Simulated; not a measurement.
# What PBE and r²SCAN cost for Re3Rh

The system is a crystal of composition Re3Rh. A relaxation of cell and atoms at the r²SCAN level (8 atoms, 9×9×8 k mesh) took 99 s, on 4 threads of an Arm Neoverse V1. Every run below took under five minutes.

Starting cell: 8 atoms, space group P6_3/mmc, edges of 5.539, 5.539 and 4.416 Å, angles of 90°, 90° and 120°, 14.67 Å³ per atom. Relaxations of cell and atoms, run with an electronic-structure code. Settings: no spin polarisation.

| Method | Basis | k mesh | Relaxed volume (Å³/atom) | Gap (eV) | Wall time | Hardware |
| --- | --- | --- | --- | --- | --- | --- |
| PBE | PAW, 420 eV | 12×12×8 | 14.66 | none | 3.5 min | 1 thread, Arm Neoverse V1 |
| r²SCAN | PAW, 500 eV | 9×9×8 | 14.39 | none | 99 s | 4 threads, Arm Neoverse V1 |

No ratio is drawn from the two times, since the runs differ in hardware and settings.

The r²SCAN run was launched with `dft run input.yaml --threads 4 --pin off --max-ram 8192MiB --backend cpu --events-out ev --progress --plain --runs-dir out`.

Each time is the wall time of a single run on a shared host, where other jobs can slow it. The program was a development build of December 2026, and later builds may differ in speed. Results belong to these settings; their convergence is not shown here.
